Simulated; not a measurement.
# How long does r²SCAN take for C3H2Li2?

C3H2Li2 has 7 atoms, and is taken here as neutral and with spin multiplicity 1. A run at the r²SCAN-D4/def2-SVP level (70 basis functions) took 1.2 s, on 1 thread of an Intel Xeon 6975P-C (Granite Rapids). Every run below took under ten seconds.

Neighbour distances: C–C 1.37 to 1.53 Å, Li–C 1.97 to 2.50 Å, C–H 1.10 Å. Single points, computed with an electronic-structure code. Each one ran with 1 thread of an Intel Xeon 6975P-C (Granite Rapids).
- r²SCAN-D4 (def2-SVP, 70 functions; no search from other starts): 1.2 s; energy −130.22943 hartree
- HF (STO-3G, 27 functions): 0.12 s; energy −127.83857 hartree

No ratio is drawn from the two times, since the runs differ in settings.

The r²SCAN-D4/def2-SVP run was launched with `dft run input.yaml --threads 1 --pin off --max-ram 2610MiB --events-out events.jsonl --progress --plain --runs-dir runs`.

Times are wall-clock times, each measured once on a shared host, where other jobs can slow it. The program was a development build of December 2026, and later builds may differ in speed. Unless noted, its times include a search for a lower state from other starts. The results hold for the settings shown, and need not be converged.
